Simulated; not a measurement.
# What PBE and CCSD(T) cost for C2H6LiO

C2H6LiO has 10 atoms, and is taken here with a charge of +1 and with spin multiplicity 1. A run at the CCSD(T)/def2-TZVPPD level (238 basis functions) took 18 s, on 4 threads of an Intel Xeon 6975P-C (Granite Rapids).

Neighbour distances include: C–O 1.45 Å, C–C 1.50 Å, Li–O 1.66 Å, Li–C 2.52 Å. Single points, run with an electronic-structure code. Settings: def2-TZVPPD (238 functions). Each run used 4 threads of an Intel Xeon 6975P-C (Granite Rapids).

| Method | Energy (hartree) | Correlation energy (hartree) | HOMO–LUMO gap (eV) | Wall time | Notes |
| --- | --- | --- | --- | --- | --- |
| PBE-D4 | −162.23187 | – | – | 0.90 s |  |
| r²SCAN-D4 | −162.35688 | – | – | 1.4 s |  |
| B3LYP-D4 | −162.47020 | – | – | 1.1 s |  |
| PBE0-D4 | −162.25366 | – | 8.91 | 1.1 s |  |
| ωB97M-V | −162.36728 | – | – | 2.9 s |  |
| CCSD(T) | −162.13414 | −0.68654 | – | 18 s | 3 frozen orbitals |

On like hardware and at like settings, ωB97M-V took about 2.0 times as long as r²SCAN-D4, and CCSD(T) about 12 times.

The CCSD(T) run was launched with `dft run in.yaml --threads 4 --pin off --events-out ev --progress --plain --max-ram 9574MiB`.

Times are wall-clock times, each measured once on a shared host, where other jobs can slow it. The times of the program are those of a development build of December 2026. Unless noted, its times include a search for a lower state from other starts. The results hold for the settings shown, and need not be converged.
